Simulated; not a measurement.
# C2HBGa: results and run times by method

C2HBGa (SMILES [BH+]C#[C][Ga]) has 5 atoms, and is taken here with a charge of +1 and with spin multiplicity 1. A run at the CCSD(T)/def2-TZVPP level (155 basis functions) finished in 34 s, on 1 thread of an Intel Xeon at 2.5 GHz (Skylake/Cascade Lake). Every run below took under a minute.

Neighbour distances: Ga–C 2.38 Å, C–C 1.26 Å, B–C 1.40 Å, B–H 1.18 Å. Single points, run with an electronic-structure code. Each one ran with 1 thread of an Intel Xeon at 2.5 GHz (Skylake/Cascade Lake).

| Method | Basis | Energy (hartree) | Correlation energy (hartree) | HOMO–LUMO gap (eV) | Wall time | Notes |
| --- | --- | --- | --- | --- | --- | --- |
| PBE0 | def2-TZVPD (174 functions) | −2025.77692 | – | 4.56 | 27 s | also forces |
| CCSD(T) | def2-TZVPP (155 functions) | −2024.53877 | −0.59062 | – | 34 s | 12 frozen orbitals |

No ratio is drawn from the two times, since the runs differ in settings.

Another geometry was used too. Neighbour distances: Ga–C 2.41 Å, C–C 1.25 Å, B–C 1.40 Å, B–H 1.15 Å. Single point, computed with an electronic-structure code. Settings: def2-SVP (79 functions); no search from other starts. r²SCAN-D4 took 4.8 s on 1 thread of an Intel Xeon at 2.5 GHz (Skylake/Cascade Lake). Result: energy −2025.72100 hartree.

A busy host probably lengthened the run of r²SCAN-D4.

The CCSD(T)/def2-TZVPP run was launched with `dft run input.yaml --threads 1 --pin off --max-ram 2610MiB --events-out events.jsonl --progress --plain --runs-dir runs`.

Each time is the wall time of a single run on a shared host, where other jobs can slow it. The program was a development build of December 2026, and later builds may differ in speed. Unless noted, its times include a search for a lower state from other starts. Results belong to these settings; their convergence is not shown here.
